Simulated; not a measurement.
Zn3 at 8 levels of theory: results, times and hardware

Zn3 has 3 atoms, and is taken here as neutral and with spin multiplicity 5, which need not be its ground state. A run at the RPA@PBE/def2-TZVP level (144 basis functions) finished in 1.3 s, on 4 threads of an AMD EPYC 9B45 (Zen 5), building on an earlier run.

Neighbour distances: Zn–Zn 2.51 Å. Single points, run with an electronic-structure code. Settings: def2-TZVP (144 functions); unrestricted; no search from other starts; started from an earlier run. Each one ran with 4 threads of an AMD EPYC 9B45 (Zen 5).

Method   Energy (hartree)  Correlation energy (hartree)  Wall time  Notes
PBE      −5337.23911       –                             0.75 s
revPBE   −5337.68410       –                             0.70 s
r²SCAN   −5337.99753       –                             1.7 s
HF       −5333.29451       –                             1.0 s
BHLYP    −5337.90408       –                             1.7 s
PBE0     −5337.29293       –                             1.6 s
ωB97M-V  −5337.72780       –                             6.5 s
RPA@PBE  −5334.70412       −1.51445                      1.3 s      27 frozen orbitals

No ratio to PBE is drawn for the higher levels, because of a start from an earlier run.

The RPA@PBE run was launched with:
    dft run in.yaml --threads 4 --pin off --events-out ev --progress --plain --max-ram 3916MiB

Each time is the wall time of a single run on a shared host, where other jobs can slow it. The program was a development build of December 2026, and later builds may differ in speed. The results hold for the settings shown, and need not be converged.
